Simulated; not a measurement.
# How long does CCSD(T) take for C5H5NO?

C5H5NO (SMILES N#CC1(C=O)CC1) has 12 atoms, and is taken here as neutral and with spin multiplicity 1. A run at the CCSD(T)/def2-SVP level (123 basis functions) needed 45 s, on 2 threads of an Intel Xeon at 2.5 GHz (Skylake/Cascade Lake). Every run below took under a minute.

Neighbour distances: C–O 1.21 Å, C–N 1.17 Å, C–C 1.44 to 1.54 Å, C–H 1.10 to 1.13 Å. Single points, run with an electronic-structure code. Hardware for each run: 2 threads of an Intel Xeon at 2.5 GHz (Skylake/Cascade Lake).

| Method | Basis | Energy (hartree) | Correlation energy (hartree) | Wall time | Notes |
| --- | --- | --- | --- | --- | --- |
| MP2 | def2-TZVPP (287 functions) | −322.84788 | −1.21637 | 24 s | 7 frozen orbitals |
| CCSD(T) | def2-SVP (123 functions) | −322.34012 | −1.07436 | 45 s | 7 frozen orbitals |

No cost ratio is given, since the runs differ in settings.

Another geometry was used too. Neighbour distances: C–O 1.20 Å, C–N 1.14 Å, C–C 1.42 to 1.53 Å, C–H 1.08 to 1.11 Å. Single point, computed with an electronic-structure code. Settings: def2-SVP (123 functions); no search from other starts. r²SCAN-D4 took 4.5 s on 2 threads of an Intel Xeon at 2.5 GHz (Skylake/Cascade Lake). Result: energy −323.03355 hartree, HOMO–LUMO gap 4.52 eV.

The CCSD(T)/def2-SVP run was launched with `dft run input.yaml --threads 2 --pin off --max-ram 5220MiB --events-out events.jsonl --progress --plain --runs-dir runs`.

Times are wall-clock times, each measured once on a host shared with other jobs, which makes it rough. The program was a development build of December 2026, and later builds may differ in speed. Unless noted, its times include a search for a lower state from other starts. Results belong to these settings; their convergence is not shown here.
